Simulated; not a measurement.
SiP2NH7: results and run times by method

SiP2NH7 (SMILES P.[H]N=[SiH]P) has 11 atoms, and is taken here as neutral and with spin multiplicity 1. A run at the r²SCAN-D4/def2-SVP level (103 basis functions) finished in 2.0 s, on 2 threads of an Arm Neoverse V1. Every run below took under ten seconds.

Neighbour distances include: Si–P 2.23 Å, Si–N 1.62 Å, P–H 1.38 to 1.39 Å, Si–H 1.47 Å. No bond of normal length joins SiPNH4 and PH3, which come within 2.86 Å. Single points, run with an electronic-structure code. Each one ran with 2 threads of an Arm Neoverse V1.

Method     Basis                     Energy (hartree)  Wall time  Notes
r²SCAN-D4  def2-SVP (103 functions)  −1030.64076       2.0 s      no search from other starts
HF         STO-3G (39 functions)     −1017.12254       0.18 s

No cost ratio is given, since the runs differ in settings.

The r²SCAN-D4/def2-SVP run was launched with:
    dft run input.yaml --threads 2 --pin off --max-ram 4350MiB --events-out events.jsonl --progress --plain --runs-dir runs

Each time is the wall time of a single run on a host shared with other jobs, which makes it rough. The times of the program are those of a development build of December 2026. Unless noted, its times include a search for a lower state from other starts. The results hold for the settings shown, and need not be converged.
